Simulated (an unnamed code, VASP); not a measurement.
# The cost of calculations on Sr3SbN

The system is a crystal of composition Sr3SbN. A run at the HSE06 level (5 atoms, 4×4×4 k mesh) finished in 48 s in the unnamed code, on 4 threads of an Arm Neoverse V1.

Cell: 5 atoms, space group Pm-3m, edges of 5.186 Å, angles of 90°, 27.90 Å³ per atom. Single points with forces and stress, run with the unnamed code. Settings: a 4×4×4 k mesh; no spin polarisation.

| Method | Basis | Gap (eV) | Pressure (GPa) | Wall time | Hardware | Notes |
| --- | --- | --- | --- | --- | --- | --- |
| PBE | PAW, 420 eV | 0.27 | 0.6 | 1.1 s | 4 threads, Arm Neoverse V1 |  |
| r²SCAN | PAW, 500 eV | 0.57 | 0.0 | 5.1 s | 2 threads, Arm Neoverse V1 |  |
| HSE06 | PAW, 420 eV | 0.98 | −0.2 | 48 s | 4 threads, Arm Neoverse V1 | also bands on a path |
| PBE0 | PAW, 420 eV | 1.60 | −0.2 | 48 s | 4 threads, Arm Neoverse V1 | also bands on a path |

No ratio to PBE is drawn for r²SCAN, HSE06 or PBE0, since the runs differ in hardware or settings. The gap is 0.71 eV wider with HSE06 than with PBE.

Starting cell: 10 atoms, space group Pm-3m, edges of 7.257 Å, angles of 120°, 120° and 90°, 27.02 Å³ per atom. Relaxation of cell and atoms, run with VASP 6.6.1. Settings: plane waves to 660 eV with PAW (N, Sb, Sr_sv); a 4×4×4 k mesh; no spin polarisation; r²SCAN+rVV10. Result: relaxed volume 27.72 Å³/atom, gap 0.49 eV.

r²SCAN+rVV10 includes a first relaxation with PBE.

The HSE06 run was launched with `dft run input.yaml --threads 4 --pin off --max-ram 5529MiB --backend cpu --events-out ev --progress --plain --runs-dir out`.

Each time is the wall time of a single run on a shared host, where other jobs can slow it. The unnamed code was a development build of December 2026, and later builds may differ in speed. Gaps are read on the k mesh, which can miss the band edges. Results belong to these settings; their convergence is not shown here.
